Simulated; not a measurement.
# Timings for Cu16N: PBE, r²SCAN and more

The system is a slab of composition Cu16N. A run at the r²SCAN level (17 atoms, 6×6×1 k mesh) needed 71 s, on 4 threads of an Intel Xeon 6975P-C (Granite Rapids). Every run below took under five minutes.

Cell: 17 atoms, edges of 5.105, 5.105 and 22.753 Å, angles of 90°, 90° and 60°. Single points with forces, run with an electronic-structure code. Settings: a 6×6×1 k mesh; no spin polarisation.
- PBE (plane waves to 420 eV with PAW): 29 s on 4 threads of an Intel Xeon 6975P-C (Granite Rapids); no gap, largest force 0.277 eV/Å
- revPBE-D3(BJ) (plane waves to 420 eV with PAW): 34 s on 4 threads of an Intel Xeon 6975P-C (Granite Rapids); no gap, largest force 0.202 eV/Å
- r²SCAN (plane waves to 500 eV with PAW): 71 s on 4 threads of an Intel Xeon 6975P-C (Granite Rapids); no gap, largest force 0.447 eV/Å
- r²SCAN (plane waves to 500 eV with PAW): 10 s on one NVIDIA H100 GPU and 2 threads of an AMD EPYC 7R13 (Zen 3); no gap, largest force 0.447 eV/Å

No ratio to PBE is drawn for r²SCAN (CPU) or r²SCAN (GPU), since the runs differ in hardware or settings.

The r²SCAN (CPU) run was launched with `dft run input.yaml --threads 4 --pin off --max-ram 8192MiB --backend cpu --events-out ev --progress --plain --runs-dir out`.

Times are wall-clock times, each measured once on a host shared with other jobs, which makes it rough. Other jobs may have used the GPU too. The program was a development build of December 2026, and later builds may differ in speed. Results belong to these settings; their convergence is not shown here.
